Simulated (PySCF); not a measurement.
# What ωB97X-D and PBE0 cost for C8H13F

C8H13F (SMILES C=C1CCCC(CF)C1) has 22 atoms, and is taken here as neutral and with spin multiplicity 1. An NMR calculation at the PBE0/pcSseg-1 level (218 basis functions) took 2.1 min in PySCF, on 1 thread of an Intel Xeon at 2.5 GHz. Every run below took under five minutes.

Neighbour distances: C–F 1.38 Å, C–C 1.34 to 1.53 Å, C–H 1.09 to 1.11 Å. NMR calculations, computed with PySCF 2.14.0 (with in-house routines). Settings: pcSseg-1 (218 functions); density fitting. Hardware for each run: 1 thread of an Intel Xeon at 2.5 GHz.
- PBE0 (also field gradients): 2.1 min; mean C shielding 116.8 ppm, mean H shielding 28.66 ppm, HOMO–LUMO gap 7.47 eV
- ωB97X-D: 2.4 min; mean C shielding 117.2 ppm, mean H shielding 28.81 ppm, HOMO–LUMO gap 11.12 eV

No ratio is drawn from the two times, since the runs differ in settings.

Times are wall-clock times, each measured once on a shared host, where other jobs can slow it. The results hold for the settings shown, and need not be converged.
